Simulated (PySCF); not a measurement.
# The cost of calculations on C3H7FO2Si

C3H7FO2Si (SMILES O=C(CCF)O[SiH3]) has 14 atoms, and is taken here as neutral and with spin multiplicity 1. An NMR calculation at the PBE0/pcSseg-1 level (161 basis functions) finished in 24 s in PySCF, on 1 thread of an Arm Neoverse V1. Every run below took under five minutes.

Neighbour distances include: Si–O 1.72 Å, C–F 1.37 Å, C–O 1.21 to 1.33 Å, C–C 1.50 to 1.51 Å. NMR calculations, run with PySCF 2.14.0 (with in-house routines). Settings: density fitting. Each one ran with 1 thread of an Arm Neoverse V1.

| Method | Basis | Mean C shielding (ppm) | Mean H shielding (ppm) | HOMO–LUMO gap (eV) | Wall time | Notes |
| --- | --- | --- | --- | --- | --- | --- |
| CAM-B3LYP | pcSseg-2 (357 functions) | 79.5 | 27.17 | 10.69 | 2.3 min |  |
| PBE0 | pcSseg-1 (161 functions) | 86.5 | 27.11 | 8.30 | 24 s | also field gradients and fields on a grid |

No ratio is drawn from the two times, since the runs differ in settings.

Each time is the wall time of a single run on a host shared with other jobs, which makes it rough. Results belong to these settings; their convergence is not shown here.
